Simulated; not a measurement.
# The cost of calculations on CH4FSn

CH4FSn (SMILES [CH2][SnH2][F]) has 7 atoms, and is taken here as neutral and with spin multiplicity 2. A run at the CCSD(T)/def2-SVP level (74 basis functions) finished in 41 s, on 1 thread of an Intel Xeon at 2.5 GHz (Skylake/Cascade Lake). Every run below took under a minute.

Neighbour distances: Sn–F 1.95 Å, Sn–C 2.11 Å, Sn–H 1.71 Å, C–H 1.10 Å. Single points, computed with an electronic-structure code. Settings: unrestricted; core potential. Hardware for each run: 1 thread of an Intel Xeon at 2.5 GHz (Skylake/Cascade Lake).
- PBE0 (def2-TZVPD, 169 functions; also forces): 22 s; energy −354.52067 hartree, dipole 3.03 D
- MP2 (def2-TZVPP, 168 functions; 6 frozen orbitals): 16 s; energy −353.73963 hartree, correlation energy −0.72453 hartree
- CCSD(T) (def2-SVP, 74 functions; 6 frozen orbitals): 41 s; energy −353.28859 hartree, correlation energy −0.46133 hartree

No ratio to PBE0/def2-TZVPD is drawn for MP2/def2-TZVPP or CCSD(T)/def2-SVP, since the runs differ in settings.

Another geometry was used too. Neighbour distances: Sn–F 1.94 Å, Sn–C 2.09 Å, Sn–H 1.68 Å, C–H 1.07 Å. Single point, computed with an electronic-structure code. Settings: def2-SVP (74 functions); unrestricted; no search from other starts; core potential. r²SCAN-D4 took 9.4 s on 1 thread of an Intel Xeon at 2.5 GHz (Skylake/Cascade Lake). Result: energy −354.48662 hartree.

A busy host probably lengthened the run of r²SCAN-D4.

The CCSD(T)/def2-SVP run was launched with `dft run input.yaml --threads 1 --pin off --max-ram 2610MiB --events-out events.jsonl --progress --plain --runs-dir runs`.

Times are wall-clock times, each measured once on a host shared with other jobs, which makes it rough. The program was a development build of December 2026, and later builds may differ in speed. Unless noted, its times include a search for a lower state from other starts. Results belong to these settings; their convergence is not shown here.
